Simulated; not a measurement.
# Timings for C2H5NSi: PBE, CCSD(T) and more

C2H5NSi has 9 atoms, and is taken here as neutral and with spin multiplicity 1. A run at the CCSD(T)/def2-TZVPP level (205 basis functions) finished in 55 s, on 2 threads of an Arm Neoverse V2. Every run below took under a minute.

Neighbour distances include: Si–N 1.58 Å, Si–C 1.70 Å, C–C 1.50 Å, N–H 1.01 Å. Single points, computed with an electronic-structure code. Settings: def2-TZVPP (205 functions). Hardware for each run: 2 threads of an Arm Neoverse V2.

| Method | Energy (hartree) | Correlation energy (hartree) | HOMO–LUMO gap (eV) | Wall time | Notes |
| --- | --- | --- | --- | --- | --- |
| PBE-D4 | −423.12082 | – | – | 1.9 s |  |
| r²SCAN-D4 | −423.32759 | – | – | 3.9 s |  |
| B3LYP-D4 | −423.46776 | – | – | 2.3 s |  |
| PBE0-D4 | −423.15024 | – | 4.43 | 2.4 s |  |
| ωB97M-V | −423.34853 | – | – | 8.5 s |  |
| CCSD(T) | −422.70246 | −0.72573 | – | 55 s | 8 frozen orbitals |

With matching settings and hardware, r²SCAN-D4 took about 2.0 times as long as PBE-D4, ωB97M-V about 4.5 times and CCSD(T) about 29 times.

The CCSD(T) run was launched with `dft run in.yaml --threads 2 --pin off --events-out ev --progress --plain --max-ram 4352MiB`.

Times are wall-clock times, each measured once on a shared host, where other jobs can slow it. The times of the program are those of a development build of December 2026. Unless noted, its times include a search for a lower state from other starts. The results hold for the settings shown, and need not be converged.
